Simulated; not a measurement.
# Li8Nb7PO24 at 3 levels of theory: results, times and hardware

The system is a supercell of composition Li8Nb7PO24 with a charge of +1 per cell. A run at the HSE06 level (40 atoms, 1×1×1 shifted k mesh) took 78 s, on 8 threads of an Intel Xeon Platinum 8488C (Sapphire Rapids), building on an earlier run. Every run below took under five minutes.

Cell: 40 atoms, edges of 5.550, 11.101 and 11.101 Å, angles of 55.7°, 10.90 Å³ per atom. Single points with forces, computed with an electronic-structure code. Settings: a 1×1×1 shifted k mesh; spin-polarised; total moment held. Hardware for each run: 8 threads of an Intel Xeon Platinum 8488C (Sapphire Rapids).
- PBE (plane waves to 550 eV with PAW (an earlier set)): 6.6 s; gap 0.95 eV, largest force 0.020 eV/Å, net moment 1.00 μB
- r²SCAN (plane waves to 500 eV with PAW (an earlier set)): 12 s; gap 1.40 eV, largest force 0.497 eV/Å, net moment 1.00 μB
- HSE06 (plane waves to 420 eV with PAW (an earlier set); started from an earlier run; also populations, field gradients and analysis of states): 78 s; gap 2.64 eV, largest force 0.914 eV/Å, net moment 1.00 μB

No ratio to PBE is drawn for r²SCAN or HSE06, since the runs differ in settings.

The HSE06 run was launched with `dft run input.yaml --threads 8 --pin off --max-ram 18841MiB --backend cpu --events-out ev --progress --plain --runs-dir out`.

Times are wall-clock times, each measured once on a shared host, where other jobs can slow it. The program was a development build of December 2026, and later builds may differ in speed. With spin, its times can include a search for a lower state. Gaps lie between the cell's highest filled and lowest empty level on the k mesh. The 1×1×1 mesh is coarse, and a denser one would cost more. The results hold for the settings shown, and need not be converged.
